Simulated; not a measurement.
# Ga3Al2Sb5: results and run times by method

The system is a crystal of composition Ga3Al2Sb5. A run at the r²SCAN level (10 atoms, 12×12×12 k mesh) finished in 8.0 min, on 4 threads of an Intel Xeon 6975P-C (Granite Rapids).

Cell: 10 atoms, space group R3m, edges of 18.125 Å, angles of 13.9°, 30.07 Å³ per atom. Single points with forces and stress, computed with an electronic-structure code. Settings: no spin polarisation. Each one ran with 4 threads of an Intel Xeon 6975P-C (Granite Rapids).
- PBE (plane waves to 420 eV with PAW; 6×6×6 mesh): 15 s; gap 0.10 eV, pressure 0.0 GPa, largest force 0.009 eV/Å
- PBEsol (plane waves to 420 eV with PAW; 12×12×12 mesh; also bands on a path, DOS, Bader charges, populations and fields on a grid): 5.1 min; gap 0.06 eV, pressure −2.0 GPa, largest force 0.063 eV/Å
- r²SCAN (plane waves to 500 eV with PAW; 12×12×12 mesh; also bands on a path, DOS, Bader charges, populations and fields on a grid): 8.0 min; gap 0.46 eV, pressure −1.6 GPa, largest force 0.053 eV/Å

No ratio to PBE is drawn for r²SCAN, since the runs differ in settings.

The r²SCAN run was launched with `dft run input.yaml --threads 4 --pin off --max-ram 8192MiB --backend cpu --events-out ev --progress --plain --runs-dir out`.

Times are wall-clock times, each measured once on a shared host, where other jobs can slow it. The times of the program are those of a development build of December 2026. Gaps are read on the k mesh, which can miss the band edges. The results hold for the settings shown, and need not be converged.
